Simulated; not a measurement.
C35H30N2 at 2 levels of theory: results, times and hardware

C35H30N2 has 67 atoms, and is taken here with a charge of +1 and with spin multiplicity 2. A run at the PBE0-D4/def2-SVP level (668 basis functions) took 20 s, on one NVIDIA H100 GPU and 2 threads of an AMD EPYC 7R13 (Zen 3). Every run below took under a minute.

Neighbour distances: C–N 1.17 to 1.45 Å, C–C 1.36 to 1.45 Å, C–H 1.09 to 1.11 Å. Single points, run with an electronic-structure code. Settings: def2-SVP (668 functions); unrestricted; no search from other starts; density fitting. Each run used one NVIDIA H100 GPU and 2 threads of an AMD EPYC 7R13 (Zen 3).

Method   Energy (hartree)  Wall time  Notes
PBE-D4   −1458.21495       15 s       started from an earlier run
PBE0-D4  −1458.32688       20 s

No ratio is drawn from the two times, since the runs differ in settings.

The PBE0-D4 run was launched with:
    dft run in.yaml --threads 2 --pin off --events-out ev --progress --plain --max-ram 32768MiB --backend cuda --devices 0, --max-vram 18GiB

Each time is the wall time of a single run on a host shared with other jobs, which makes it rough. Other jobs may have used the GPU too. The program was a development build of December 2026, and later builds may differ in speed. The results hold for the settings shown, and need not be converged.
